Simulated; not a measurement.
BSi4H11 at 3 levels of theory: results, times and hardware

BSi4H11 (SMILES B[SiH2][SiH2][SiH2][SiH3]) has 16 atoms, and is taken here as neutral and with spin multiplicity 1. A run at the MP2/def2-TZVPP level (353 basis functions) needed 17 s, on 2 threads of an Intel Xeon Platinum 8259CL (Cascade Lake). Every run below took under a minute.

Neighbour distances: Si–Si 2.35 to 2.38 Å, B–Si 1.99 Å, Si–H 1.49 to 1.50 Å, B–H 1.21 Å. Single points, run with an electronic-structure code. Each one ran with 2 threads of an Intel Xeon Platinum 8259CL (Cascade Lake).

Method   Basis                       Energy (hartree)  Correlation energy (hartree)  Wall time  Notes
MP2      def2-TZVPP (353 functions)  −1187.43219       −0.60895                      17 s       21 frozen orbitals
CCSD(T)  def2-SVP (141 functions)    −1186.99601       −0.60911                      17 s       21 frozen orbitals

No cost ratio is given, since the runs differ in settings.

Another geometry was used too. Neighbour distances: Si–Si 2.31 to 2.35 Å, B–Si 1.93 Å, Si–H 1.46 to 1.48 Å, B–H 1.17 Å. Single point, run with an electronic-structure code. Settings: def2-SVP (141 functions); no search from other starts. r²SCAN-D4 took 3.9 s on 2 threads of an Intel Xeon Platinum 8259CL (Cascade Lake). Result: energy −1188.86325 hartree, HOMO–LUMO gap 4.00 eV.

The MP2/def2-TZVPP run was launched with:
    dft run input.yaml --threads 2 --pin off --max-ram 5220MiB --events-out events.jsonl --progress --plain --runs-dir runs

Times are wall-clock times, each measured once on a host shared with other jobs, which makes it rough. The times of the program are those of a development build of December 2026. Unless noted, its times include a search for a lower state from other starts. The results hold for the settings shown, and need not be converged.
